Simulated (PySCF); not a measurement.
Timings for C7H6: KT2 and PBE0

C7H6 (SMILES C#CC#CC1CC1) has 13 atoms, and is taken here as neutral and with spin multiplicity 1. An NMR calculation at the PBE0/pcSseg-1 level (149 basis functions) took 14 s in PySCF, on 1 thread of an Arm Neoverse V1. Every run below took under a minute.

Neighbour distances: C–C 1.20 to 1.51 Å, C–H 1.05 to 1.09 Å. NMR calculations, computed with PySCF 2.14.0 (with in-house routines). Settings: density fitting. Each one ran with 1 thread of an Arm Neoverse V1.

Method  Basis                     Mean C shielding (ppm)  Mean H shielding (ppm)  HOMO–LUMO gap (eV)  Wall time  Notes
KT2     pcSseg-0 (75 functions)   149.8                   31.99                   4.62                8.1 s
PBE0    pcSseg-1 (149 functions)  140.4                   30.78                   6.35                14 s       also field gradients

No ratio is drawn from the two times, since the runs differ in settings.

Times are wall-clock times, each measured once on a host shared with other jobs, which makes it rough. Results belong to these settings; their convergence is not shown here.
